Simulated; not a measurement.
# Pt6Ag2 at 3 levels of theory: results, times and hardware

The system is a slab of composition Pt6Ag2. A relaxation of the atoms at the r²SCAN level (8 atoms, 18×18×1 k mesh) finished in 3.8 min, on 4 threads of an Arm Neoverse N1. Every run below took under five minutes.

Starting cell: 8 atoms, edges of 2.775, 2.775 and 32.859 Å, angles of 90°, 90° and 60°. Relaxations of the atoms, computed with an electronic-structure code. Settings: an 18×18×1 k mesh; no spin polarisation.
- LDA (plane waves to 420 eV with PAW): 62 s on 4 threads of an Arm Neoverse V1; no gap
- PBEsol (plane waves to 420 eV with PAW): 56 s on 4 threads of an Arm Neoverse V1; no gap
- r²SCAN (plane waves to 500 eV with PAW): 3.8 min on 4 threads of an Arm Neoverse N1; no gap

No ratio to LDA is drawn for r²SCAN, since the runs differ in hardware and settings.

The r²SCAN run was launched with `dft run input.yaml --threads 4 --pin off --max-ram 8192MiB --backend cpu --events-out ev --progress --plain --runs-dir out`.

Times are wall-clock times, each measured once on a shared host, where other jobs can slow it. The times of the program are those of a development build of December 2026. Results belong to these settings; their convergence is not shown here.
